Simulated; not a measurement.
# How long does CCSD(T) take for C5H6ClNS?

C5H6ClNS (SMILES CCc1nscc1Cl) has 14 atoms, and is taken here as neutral and with spin multiplicity 1. A run at the CCSD(T)/def2-SVP level (150 basis functions) needed 10 s, on 4 threads of an AMD EPYC 9R45 (Zen 5). Every run below took under a minute.

Neighbour distances include: C–Cl 1.73 Å, N–S 1.67 Å, C–S 1.71 Å, C–N 1.32 Å. Single points, computed with an electronic-structure code. Each run used 4 threads of an AMD EPYC 9R45 (Zen 5).
- MP2 (def2-TZVPP, 354 functions; 16 frozen orbitals): 4.5 s; energy −1105.79017 hartree, correlation energy −1.38588 hartree
- CCSD(T) (def2-SVP, 150 functions; 16 frozen orbitals): 10 s; energy −1105.03360 hartree, correlation energy −1.21029 hartree

No ratio is drawn from the two times, since the runs differ in settings.

Another geometry was used too. Neighbour distances include: C–Cl 1.72 Å, N–S 1.63 Å, C–S 1.71 Å, C–N 1.31 Å. Single point, computed with an electronic-structure code. Settings: def2-SVP (150 functions); no search from other starts. r²SCAN-D4 took 0.72 s on 4 threads of an AMD EPYC 9R45 (Zen 5). Result: energy −1106.62649 hartree.

The CCSD(T)/def2-SVP run was launched with `dft run input.yaml --threads 4 --pin off --max-ram 7830MiB --events-out events.jsonl --progress --plain --runs-dir runs`.

Times are wall-clock times, each measured once on a host shared with other jobs, which makes it rough. The program was a development build of December 2026, and later builds may differ in speed. Unless noted, its times include a search for a lower state from other starts. Results belong to these settings; their convergence is not shown here.
